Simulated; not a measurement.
# SeO: results and run times by method

SeO has 2 atoms, and is taken here with a charge of +1 and with spin multiplicity 4, which need not be its ground state. A run at the CCSDT(Q)/cc-pVDZ level (41 basis functions) needed 31 s, on 1 thread of an AMD EPYC.

Neighbour distances: Se–O 1.63 Å. Single points, computed with an electronic-structure code. Each one ran with 1 thread of an AMD EPYC.

| Method | Basis | Energy (hartree) | Correlation energy (hartree) | Wall time | Notes |
| --- | --- | --- | --- | --- | --- |
| BLYP | cc-pVDZ (41 functions) | −2476.26250 | – | 7.0 s | unrestricted |
| PBE | cc-pVDZ (41 functions) | −2475.78977 | – | 7.0 s | unrestricted |
| r²SCAN | cc-pVDZ (41 functions) | −2476.17852 | – | 11 s | unrestricted |
| HF | cc-pVDZ (41 functions) | −2474.23633 | – | 4.6 s | unrestricted |
| B3LYP | cc-pVDZ (41 functions) | −2476.25719 | – | 8.0 s | unrestricted |
| PBE0 | cc-pVDZ (41 functions) | −2475.86424 | – | 6.5 s | unrestricted |
| ωB97M-V | cc-pVDZ (41 functions) | −2476.07365 | – | 20 s | unrestricted |
| B2PLYP | cc-pVDZ (41 functions) | −2475.74368 | – | 13 s | 15 frozen orbitals; unrestricted |
| MP2 | 6-31G (38 functions) | −2473.97751 | −0.12185 | 8.0 s | 15 frozen orbitals; restricted open-shell; also forces |
| RPA@PBE | cc-pVDZ (41 functions) | −2474.58240 | −0.37148 | 9.0 s | 15 frozen orbitals; unrestricted |
| BCCD | cc-pVDZ (41 functions) | −2474.48451 | −0.24818 | 17 s | 10 frozen orbitals; unrestricted |
| CCSD(T) | cc-pVDZ (41 functions) | −2474.47734 | −0.24101 | 15 s | 15 frozen orbitals; unrestricted |
| CCSDT(Q) | cc-pVDZ (41 functions) | −2474.47871 | −0.24237 | 31 s | 15 frozen orbitals; unrestricted |

No ratio to PBE/cc-pVDZ is drawn for the higher levels, because of different settings or searches for a lower state. CCSDT(Q)/cc-pVDZ lies 1.37 millihartree below CCSD(T)/cc-pVDZ.

The CCSDT(Q)/cc-pVDZ run was launched with `dft run in.yaml --threads 1 --pin off --events-out ev --progress --plain --max-ram 2393MiB`.

Each time is the wall time of a single run on a host shared with other jobs, which makes it rough. The times of the program are those of a development build of December 2026. Unless noted, its times include a search for a lower state from other starts. The results hold for the settings shown, and need not be converged.
